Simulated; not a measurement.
# Timings for AlPO2: r²SCAN, CCSD(T) and more

AlPO2 (SMILES [O]1[Al]2[O][P]12) has 4 atoms, and is taken here as neutral and with spin multiplicity 3, which need not be its ground state. A run at the CCSD(T)/def2-TZVPP level (146 basis functions) finished in 16 s, on 2 threads of an Intel Xeon 6975P-C (Granite Rapids).

Neighbour distances: Al–P 2.44 Å, P–O 1.67 Å, Al–O 1.75 Å. Single points, run with an electronic-structure code. Settings: unrestricted. Each one ran with 2 threads of an Intel Xeon 6975P-C (Granite Rapids).

| Method | Basis | Energy (hartree) | Wall time | Notes |
| --- | --- | --- | --- | --- |
| r²SCAN-D4 | def2-SVP (64 functions) | −733.84480 | 0.83 s | no search from other starts |
| HF | STO-3G (28 functions) | −723.62101 | 0.12 s |  |

No ratio is drawn from the two times, since the runs differ in settings.

Another geometry was used too. Neighbour distances: Al–P 2.43 Å, P–O 1.65 Å, Al–O 1.76 Å. Single point, run with an electronic-structure code. Settings: def2-TZVPP (146 functions); unrestricted. CCSD(T) (12 frozen orbitals) took 16 s on 2 threads of an Intel Xeon 6975P-C (Granite Rapids). Result: energy −733.21844 hartree, correlation energy −0.67260 hartree.

The CCSD(T)/def2-TZVPP run was launched with `dft run input.yaml --threads 2 --pin off --max-ram 4350MiB --events-out events.jsonl --progress --plain --runs-dir runs`.

Each time is the wall time of a single run on a shared host, where other jobs can slow it. The program was a development build of December 2026, and later builds may differ in speed. Unless noted, its times include a search for a lower state from other starts. The results hold for the settings shown, and need not be converged.
